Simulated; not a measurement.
# How long does HSE06 take for Si128C?

The system is a supercell of composition Si128C. A run at the HSE06 level (129 atoms, 1×1×1 shifted k mesh) needed 1.8 min, on one NVIDIA H100 GPU and 4 threads of an AMD EPYC 7R13 (Zen 3). Every run below took under five minutes.

Cell: 129 atoms, edges of 15.366 Å, angles of 60°, 19.89 Å³ per atom. Single points with forces, populations and analysis of states, run with an electronic-structure code. Settings: a 1×1×1 shifted k mesh; no spin polarisation; symmetry off. Each one ran with one NVIDIA H100 GPU and 4 threads of an AMD EPYC 7R13 (Zen 3).

| Method | Basis | Gap (eV) | Largest force (eV/Å) | Wall time |
| --- | --- | --- | --- | --- |
| r²SCAN | PAW, 500 eV | 0.64 | 0.301 | 17 s |
| HSE06 | PAW, 420 eV | 1.00 | 0.392 | 1.8 min |

No ratio is drawn from the two times, since the runs differ in settings.

The HSE06 run was launched with `dft run in.yaml --threads 4 --pin off --max-ram 42750MiB --runs-dir r --events-out ev --progress --plain --backend cuda --devices 0, --max-vram 37GiB`.

Each time is the wall time of a single run on a host shared with other jobs, which makes it rough. Other jobs may have used the GPU too. The program was a development build of December 2026, and later builds may differ in speed. Gaps lie between the cell's highest filled and lowest empty level on the k mesh. The results hold for the settings shown, and need not be converged.
